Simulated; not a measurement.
# Timings for C3H5B: PBE, CCSD(T) and more

C3H5B has 9 atoms, and is taken here as neutral and with spin multiplicity 1. A run at the CCSD(T)/def2-TZVPP level (194 basis functions) needed 50 s, on 2 threads of an Arm Neoverse V1. Every run below took under a minute.

Neighbour distances: C–C 1.36 to 1.50 Å, B–C 1.50 to 1.82 Å, C–H 1.08 to 1.09 Å, B–H 1.19 Å. Single points, run with an electronic-structure code. Hardware for each run: 2 threads of an Arm Neoverse V1.

| Method | Basis | Energy (hartree) | Correlation energy (hartree) | HOMO–LUMO gap (eV) | Wall time | Notes |
| --- | --- | --- | --- | --- | --- | --- |
| LDA | def2-TZVPP (194 functions) | −140.77380 | – | 5.01 | 1.2 s |  |
| PBE-D4 | def2-TZVPP (194 functions) | −141.96464 | – | – | 2.0 s |  |
| B97M-V | def2-TZVPP (194 functions) | −142.18287 | – | 5.65 | 9.0 s |  |
| r²SCAN-D4 | def2-TZVPP (194 functions) | −142.07269 | – | – | 3.9 s |  |
| HSE06-D4 | def2-TZVPP (194 functions) | −141.97756 | – | 6.54 | 3.4 s |  |
| PBE0-D4 | def2-TZVPP (194 functions) | −141.98700 | – | 7.33 | 2.7 s |  |
| ωB97M-V | def2-TZVPP (194 functions) | −142.09318 | – | – | 7.5 s |  |
| PBE-QIDH | def2-TZVPP (194 functions) | −141.95767 | – | – | 6.0 s | 4 frozen orbitals |
| MP2 | def2-QZVPP (378 functions) | −141.81239 | −0.62074 | – | 21 s | 4 frozen orbitals |
| RPA@PBE | def2-TZVPP (194 functions) | −142.12744 | −0.97665 | – | 4.6 s | 4 frozen orbitals |
| CCSD(T) | def2-TZVPP (194 functions) | −141.82877 | −0.64345 | – | 50 s | 4 frozen orbitals |

With matching settings and hardware, PBE-QIDH/def2-TZVPP took about 5.0 times as long as LDA/def2-TZVPP, RPA@PBE/def2-TZVPP about 3.9 times and CCSD(T)/def2-TZVPP about 42 times. No ratio to LDA/def2-TZVPP is drawn for r²SCAN-D4/def2-TZVPP, ωB97M-V/def2-TZVPP or MP2/def2-QZVPP, because of different settings or possibly different loads on the hosts.

The CCSD(T)/def2-TZVPP run was launched with `dft run in.yaml --threads 2 --pin off --events-out ev --progress --plain --max-ram 4352MiB`.

Times are wall-clock times, each measured once on a host shared with other jobs, which makes it rough. The times of the program are those of a development build of December 2026. Unless noted, its times include a search for a lower state from other starts. Results belong to these settings; their convergence is not shown here.
